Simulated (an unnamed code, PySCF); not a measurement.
The cost of calculations on C2H7GeNSi

C2H7GeNSi (SMILES [CH3][GeH]([SiH3])[C]#N) has 12 atoms, and is taken here as neutral and with spin multiplicity 1.

Neighbour distances include: Ge–Si 2.35 Å, Ge–C 1.92 to 1.98 Å, C–N 1.15 Å, Ge–H 1.52 Å. Single points with forces, computed with PySCF 2.14.0. Each one ran with 1 thread of an Intel Xeon at 2.5 GHz (Skylake/Cascade Lake).

Method  Basis                        Energy (hartree)  HOMO–LUMO gap (eV)  Dipole (D)  Wall time  Notes
BLYP    cc-pVDZ (122 functions)      −2501.60757       6.29                4.06        2.7 min
PBE     aug-cc-pVDZ (195 functions)  −2500.99187       6.13                4.41        7.1 min
HF      def2-SVP (127 functions)     −2498.10437       14.29               4.46        60 s
B3LYP   6-31G* (113 functions)       −2501.42931       7.93                4.32        2.4 min    Cartesian functions
PBE0    cc-pVDZ (122 functions)      −2501.08143       8.34                4.21        2.8 min

At the same numerical settings on the same kind of machine, PBE0/cc-pVDZ took about as long as BLYP/cc-pVDZ. No ratio to BLYP/cc-pVDZ is drawn for B3LYP/6-31G*, since the runs differ in settings.

Another geometry was used too. Neighbour distances include: Ge–Si 2.39 Å, Ge–C 1.95 to 1.96 Å, C–N 1.16 Å, Ge–H 1.54 Å. Single points, run with the unnamed code. Each run used 2 threads of an Intel Xeon 6975P-C (Granite Rapids).

Method   Basis                       Energy (hartree)  Correlation energy (hartree)  Notes
MP2      def2-TZVPP (281 functions)  −2499.52788       −0.89943                      17 frozen orbitals
CCSD(T)  def2-SVP (127 functions)    −2498.93391       −0.82797                      17 frozen orbitals

The CCSD(T)/def2-SVP run was launched with:
    dft run input.yaml --threads 2 --pin off --max-ram 5220MiB --events-out events.jsonl --progress --plain --runs-dir runs

Each time is the wall time of a single run on a host shared with other jobs, which makes it rough. The unnamed code was a development build of December 2026. The results hold for the settings shown, and need not be converged.
